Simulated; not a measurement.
# What r²SCAN and PBE0 cost for CH3FTe

CH3FTe (SMILES C[Te]F) has 6 atoms, and is taken here as neutral and with spin multiplicity 3, which need not be its ground state. A run at the PBE0/def2-TZVPD level (163 basis functions) finished in 19 s, on 1 thread of an AMD EPYC (Zen 3).

Neighbour distances: Te–F 1.98 Å, C–Te 2.19 Å, C–H 1.10 to 1.11 Å. Single point, run with an electronic-structure code. Settings: def2-TZVPD (163 functions); unrestricted; core potential. PBE0 took 19 s on 1 thread of an AMD EPYC (Zen 3). Result: energy −407.63830 hartree.

Another geometry was used too. Neighbour distances: Te–F 1.99 Å, C–Te 2.15 Å, C–H 1.08 Å. Single point, computed with an electronic-structure code. Settings: def2-SVP (69 functions); unrestricted; no search from other starts; core potential. r²SCAN-D4 took 6.0 s on 1 thread of an AMD EPYC (Zen 3). Result: energy −407.61643 hartree.

The PBE0/def2-TZVPD run was launched with `dft run input.yaml --threads 1 --pin off --max-ram 2610MiB --events-out events.jsonl --progress --plain --runs-dir runs`.

Times are wall-clock times, each measured once on a shared host, where other jobs can slow it. The program was a development build of December 2026, and later builds may differ in speed. Unless noted, its times include a search for a lower state from other starts. Results belong to these settings; their convergence is not shown here.
